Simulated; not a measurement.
# CH4AlBOSi: results and run times by method

CH4AlBOSi has 9 atoms, and is taken here as neutral and with spin multiplicity 1. A run at the CCSD(T)/def2-TZVPP level (233 basis functions) finished in 1.7 min, on 2 threads of an Arm Neoverse V2.

Neighbour distances include: Si–C 1.87 Å, B–Si 1.86 Å, Al–B 2.02 Å, C–O 1.18 Å. Single points, run with an electronic-structure code. Hardware for each run: 2 threads of an Arm Neoverse V2.

| Method | Basis | Energy (hartree) | Correlation energy (hartree) | HOMO–LUMO gap (eV) | Dipole (D) | Wall time | Notes |
| --- | --- | --- | --- | --- | --- | --- | --- |
| LDA | def2-TZVPP (233 functions) | −669.09974 | – | 2.49 | – | 1.7 s |  |
| BLYP-D4 | def2-TZVPP (233 functions) | −672.47553 | – | 2.48 | – | 3.1 s |  |
| B97M-V | def2-TZVPP (233 functions) | −672.35422 | – | 2.73 | – | 13 s |  |
| r²SCAN-D4 | def2-TZVPP (233 functions) | −672.36197 | – | 2.77 | 1.59 | 6.5 s | also forces |
| HSE06-D4 | def2-TZVPP (233 functions) | −672.07227 | – | 3.25 | – | 4.4 s |  |
| PBE0-D4 | def2-TZVPP (233 functions) | −672.09193 | – | 3.99 | – | 4.0 s |  |
| r²SCAN0-D4 | def2-TZVPP (233 functions) | −672.32449 | – | 4.15 | – | 7.0 s |  |
| PBE-QIDH | def2-TZVPP (233 functions) | −671.87713 | – | – | – | 11 s | 13 frozen orbitals |
| MP2 | def2-QZVPP (431 functions) | −671.30760 | −0.74460 | – | – | 31 s | 13 frozen orbitals |
| RPA@PBE | def2-TZVPP (233 functions) | −671.65077 | −1.17972 | – | – | 7.0 s | 13 frozen orbitals |
| CCSD(T) | def2-TZVPP (233 functions) | −671.31009 | −0.76870 | – | – | 1.7 min | 13 frozen orbitals |

On like hardware and at like settings, PBE-QIDH/def2-TZVPP took about 6.2 times as long as LDA/def2-TZVPP, RPA@PBE/def2-TZVPP about 4.1 times and CCSD(T)/def2-TZVPP about 61 times. No ratio to LDA/def2-TZVPP is drawn for r²SCAN-D4/def2-TZVPP or MP2/def2-QZVPP, since the runs differ in settings.

The CCSD(T)/def2-TZVPP run was launched with `dft run in.yaml --threads 2 --pin off --events-out ev --progress --plain --max-ram 4352MiB`.

Each time is the wall time of a single run on a host shared with other jobs, which makes it rough. The program was a development build of December 2026, and later builds may differ in speed. Unless noted, its times include a search for a lower state from other starts. The results hold for the settings shown, and need not be converged.
